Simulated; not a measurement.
# How long does CCSD(T) take for CH9NSi2Zn?

CH9NSi2Zn has 14 atoms, and is taken here with a charge of +1 and with spin multiplicity 2. A run at the CCSD(T)/def2-TZVPP level (336 basis functions) needed 29 s, on one NVIDIA H100 GPU and 2 threads of an AMD EPYC 7R13 (Zen 3). Every run below took under a minute.

Neighbour distances include: Zn–N 1.85 Å, Zn–C 1.92 Å, Si–N 1.72 Å, Si–H 1.49 Å. Single points, computed with an electronic-structure code. Settings: unrestricted. Each run used one NVIDIA H100 GPU and 2 threads of an AMD EPYC 7R13 (Zen 3).

| Method | Basis | Energy (hartree) | Correlation energy (hartree) | Wall time | Notes |
| --- | --- | --- | --- | --- | --- |
| PBE-D4 | def2-TZVPP (336 functions) | −2455.73864 | – | 8.5 s |  |
| r²SCAN-D4 | def2-TZVPP (336 functions) | −2456.31278 | – | 8.0 s |  |
| B3LYP-D4 | def2-TZVPP (336 functions) | −2456.55132 | – | 7.5 s |  |
| PBE0-D4 | def2-TZVPP (336 functions) | −2455.82335 | – | 6.0 s |  |
| ωB97M-V | def2-TZVPP (336 functions) | −2456.22249 | – | 7.0 s |  |
| B2PLYP | def2-TZVPP (336 functions) | −2455.81745 | – | 7.0 s | 21 frozen orbitals |
| MP2 | def2-QZVPP (624 functions) | −2454.28841 | −1.17917 | 7.5 s | 21 frozen orbitals |
| CCSD(T) | def2-TZVPP (336 functions) | −2454.20791 | −1.16443 | 29 s | 21 frozen orbitals |

No ratio to PBE-D4/def2-TZVPP is drawn for the higher levels, because of different settings or searches for a lower state. A busy host probably lengthened several of these runs.

The CCSD(T)/def2-TZVPP run was launched with `dft run in.yaml --threads 2 --pin off --events-out ev --progress --plain --max-ram 22528MiB --backend cuda --devices 0, --max-vram 18GiB`.

Times are wall-clock times, each measured once on a shared host, where other jobs can slow it. Other jobs may have used the GPU too. The program was a development build of December 2026, and later builds may differ in speed. Unless noted, its times include a search for a lower state from other starts. The results hold for the settings shown, and need not be converged.
